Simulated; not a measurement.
# Be5Te5: results and run times by method

Be5Te5 has 10 atoms, and is taken here as neutral and with spin multiplicity 3, which need not be its ground state. A run at the B2PLYP/def2-SVP level (175 basis functions) finished in 26 s, on 4 threads of an Arm Neoverse V2, building on an earlier run. Every run below took under a minute.

Neighbour distances: Be–Te 2.27 to 2.47 Å, Be–Be 2.29 to 2.35 Å. Single points, computed with an electronic-structure code. Settings: def2-SVP (175 functions); unrestricted; no search from other starts; core potential. Each one ran with 4 threads of an Arm Neoverse V2.

| Method | Energy (hartree) | Wall time | Notes |
| --- | --- | --- | --- |
| PBE-D4 | −1413.96010 | 10 s | started from an earlier run |
| PBE0-D4 | −1414.07276 | 20 s |  |
| B2PLYP | −1412.55354 | 26 s | 20 frozen orbitals; started from an earlier run |

No ratio to PBE-D4 is drawn for PBE0-D4 or B2PLYP, because of different settings or a start from an earlier run.

The B2PLYP run was launched with `dft run in.yaml --threads 4 --pin off --events-out ev --progress --plain --max-ram 6963MiB`.

Each time is the wall time of a single run on a host shared with other jobs, which makes it rough. The program was a development build of December 2026, and later builds may differ in speed. The results hold for the settings shown, and need not be converged.
